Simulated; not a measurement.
# The cost of calculations on Sn4Si

Sn4Si has 5 atoms, and is taken here with a charge of −1 and with spin multiplicity 2. A run at the PBE0-D4/def2-TZVPD level (267 basis functions) needed 2.3 min, on 4 threads of an Arm Neoverse V2.

Neighbour distances: Sn–Sn 2.88 Å, Sn–Si 2.60 Å. Single points, computed with an electronic-structure code. Settings: def2-TZVPD (267 functions); unrestricted; no search from other starts; core potential. Each run used 4 threads of an Arm Neoverse V2.

| Method | Energy (hartree) | Wall time | Notes |
| --- | --- | --- | --- |
| PBE-D4 | −1146.78147 | 2.2 min | started from an earlier run |
| r²SCAN-D4 | −1147.20088 | 74 s | started from an earlier run |
| PBE0-D4 | −1146.81980 | 2.3 min |  |

No ratio to PBE-D4 is drawn for r²SCAN-D4 or PBE0-D4, because of different settings or a start from an earlier run. The highest filled level lies above zero in at least one run, where the extra charge is then held only by the finite basis.

The PBE0-D4 run was launched with `dft run in.yaml --threads 4 --pin off --events-out ev --progress --plain --max-ram 4787MiB`.

Each time is the wall time of a single run on a host shared with other jobs, which makes it rough. The program was a development build of December 2026, and later builds may differ in speed. The results hold for the settings shown, and need not be converged.
